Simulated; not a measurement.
# What PBE and PBE0 cost for CH5FSn

CH5FSn has 8 atoms, and is taken here with a charge of −1 and with spin multiplicity 2. A run at the PBE0-D4/def2-TZVPD level (178 basis functions) needed 6.0 s, on 4 threads of an Arm Neoverse V1, building on an earlier run. Every run below took under a minute.

Neighbour distances: Sn–F 1.96 Å, Sn–C 2.15 Å, Sn–H 1.72 Å, C–H 1.10 Å. Single points, run with an electronic-structure code. Settings: def2-TZVPD (178 functions); unrestricted; no search from other starts; core potential; started from an earlier run. Each one ran with 4 threads of an Arm Neoverse V1.
- PBE-D4: 4.4 s; energy −355.15303 hartree
- r²SCAN-D4: 15 s; energy −355.31994 hartree
- PBE0-D4: 6.0 s; energy −355.16717 hartree

No ratio to PBE-D4 is drawn for r²SCAN-D4 or PBE0-D4, because of a start from an earlier run. The highest filled level lies above zero in at least one run, where the extra charge is then held only by the finite basis.

The PBE0-D4 run was launched with `dft run in.yaml --threads 4 --pin off --events-out ev --progress --plain --max-ram 3916MiB`.

Each time is the wall time of a single run on a shared host, where other jobs can slow it. The times of the program are those of a development build of December 2026. Results belong to these settings; their convergence is not shown here.
